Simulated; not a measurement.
# Timings for Ti2W3N5: PBE, r²SCAN and more

The system is a crystal of composition Ti2W3N5. A run at the r²SCAN level (10 atoms, 18×18×4 k mesh) took 12 min, on 1 thread of an AMD EPYC (Zen 3).

Cell: 10 atoms, space group P-6m2, edges of 2.877, 2.877 and 14.069 Å, angles of 90°, 90° and 120°, 10.09 Å³ per atom. Single points with forces, stress, bands on a path, DOS, Bader charges and populations, run with an electronic-structure code. Settings: an 18×18×4 k mesh; no spin polarisation. Hardware for each run: 1 thread of an AMD EPYC (Zen 3).

| Method | Basis | Gap (eV) | Pressure (GPa) | Largest force (eV/Å) | Wall time | Notes |
| --- | --- | --- | --- | --- | --- | --- |
| PBE | PAW, 420 eV | none | 0.0 | 0.002 | 8.0 min | also fields on a grid |
| PBEsol | PAW, 420 eV | none | −9.6 | 0.070 | 8.1 min | also fields on a grid |
| r²SCAN | PAW, 500 eV | none | −4.8 | 0.208 | 12 min |  |

No ratio to PBE is drawn for r²SCAN, since the runs differ in settings.

The r²SCAN run was launched with `dft run input.yaml --threads 1 --pin off --max-ram 2560MiB --backend cpu --events-out ev --progress --plain --runs-dir out`.

Times are wall-clock times, each measured once on a shared host, where other jobs can slow it. The times of the program are those of a development build of December 2026. Results belong to these settings; their convergence is not shown here.
